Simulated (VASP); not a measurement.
# The cost of calculations on NaScSi

The system is a crystal of composition NaScSi. A run at the HSE06 level (6 atoms, 3×3×3 k mesh) needed 53 min in VASP, with 1 MPI rank on an Intel Xeon Platinum 8259CL (Cascade Lake).

Cell: 6 atoms, space group I4/mmm, edges of 4.126, 4.126 and 8.089 Å, angles of 75.2°, 75.2° and 90°, 21.41 Å³ per atom. Single points with forces and stress, run with VASP 6.6.1. Settings: no spin polarisation. Each one ran with 1 MPI rank on an Intel Xeon Platinum 8259CL (Cascade Lake).
- PBE (plane waves to 520 eV with PAW (Na_pv, Sc_sv, Si); 9×9×9 mesh): 3.3 min; no gap, pressure 6.3 GPa, largest force 0.509 eV/Å
- HSE06 (plane waves to 400 eV with PAW (Na_pv, Sc_sv, Si); 3×3×3 mesh): 53 min; no gap, pressure 5.7 GPa, largest force 0.676 eV/Å

No cost ratio is given, since the runs differ in settings. The forces show that the atoms are well away from equilibrium. The time of HSE06 includes a first step with PBE, which took 37 s.

Each step of the HSE06 run was launched with `mpirun -np 1 vasp_std > vasp.out`.

Each time is the wall time of a single run on a host shared with other jobs, which makes it rough. The 3×3×3 mesh is coarse, and a denser one would cost more. Results belong to these settings; their convergence is not shown here.
